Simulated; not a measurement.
# B12SbN11: results and run times by method

The system is a supercell of composition B12SbN11 with a charge of +1 per cell. A run at the HSE06 level (24 atoms, 1×1×1 shifted k mesh) took 8.7 s, on one NVIDIA H100 GPU and 4 threads of an AMD EPYC 7R13 (Zen 3). Every run below took under ten seconds.

Cell: 24 atoms, edges of 5.099, 5.099 and 7.649 Å, angles of 60°, 5.86 Å³ per atom. Single points with forces, populations and analysis of states, computed with an electronic-structure code. Settings: a 1×1×1 shifted k mesh; spin-polarised; symmetry off.
- r²SCAN (plane waves to 500 eV with PAW): 9.1 s on 4 threads of an AMD EPYC 7R13 (Zen 3); gap 0.99 eV, largest force 0.535 eV/Å, net moment 1.00 μB
- HSE06 (plane waves to 420 eV with PAW): 8.7 s on one NVIDIA H100 GPU and 4 threads of an AMD EPYC 7R13 (Zen 3); gap 1.93 eV, largest force 0.322 eV/Å, net moment 1.00 μB

No ratio is drawn from the two times, since the runs differ in hardware and settings. At one k point in this cell, the results of HSE06 may be off.

The HSE06 run was launched with `dft run in.yaml --threads 4 --pin off --max-ram 42750MiB --runs-dir r --events-out ev --progress --plain --backend cuda --devices 0, --max-vram 37GiB`.

Each time is the wall time of a single run on a shared host, where other jobs can slow it. Other jobs may have used the GPU too. The program was a development build of December 2026, and later builds may differ in speed. With spin, its times can include a search for a lower state. Gaps lie between the cell's highest filled and lowest empty level on the k mesh. The 1×1×1 mesh is coarse, and a denser one would cost more. The results hold for the settings shown, and need not be converged.
